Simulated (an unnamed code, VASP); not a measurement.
# Timings for Ga2PN: PBE, HSE06 and more

The system is a crystal of composition Ga2PN. A run at the HSE06 level (8 atoms, 6×6×6 k mesh) needed 8.0 min in the unnamed code, on 4 threads of an Arm Neoverse V2.

Cell: 8 atoms, space group R3m, edges of 11.767 Å, angles of 17.2°, 15.58 Å³ per atom. Single points with forces, stress and bands on a path, computed with the unnamed code. Settings: no spin polarisation. Each one ran with 4 threads of an Arm Neoverse V2.

| Method | Basis | k mesh | Gap (eV) | Pressure (GPa) | Largest force (eV/Å) | Wall time |
| --- | --- | --- | --- | --- | --- | --- |
| PBE | PAW, 420 eV | 8×8×8 | none | 3.8 | 0.172 | 16 s |
| r²SCAN | PAW, 500 eV | 8×8×8 | none | 0.0 | 0.001 | 28 s |
| HSE06 | PAW, 420 eV | 6×6×6 | none | 0.4 | 0.128 | 8.0 min |

No ratio to PBE is drawn for r²SCAN or HSE06, since the runs differ in settings.

Starting cell: 4 atoms, space group R3m, edges of 3.521, 3.521 and 6.098 Å, angles of 73.2°, 73.2° and 60°, 15.43 Å³ per atom. Relaxations of cell and atoms, computed with VASP 6.6.1. Settings: a 6×6×6 k mesh; no spin polarisation.

| Method | Basis | Relaxed volume (Å³/atom) | Gap (eV) |
| --- | --- | --- | --- |
| PBE | PAW (Ga_d, N, P), 600 eV | 16.17 | none |
| r²SCAN | PAW (Ga_d, N, P), 660 eV | 15.66 | none |

The HSE06 run was launched with `dft run input.yaml --threads 4 --pin off --max-ram 6451MiB --backend cpu --events-out ev --progress --plain --runs-dir out`.

Times are wall-clock times, each measured once on a host shared with other jobs, which makes it rough. The times of the unnamed code are those of a development build of December 2026. Results belong to these settings; their convergence is not shown here.
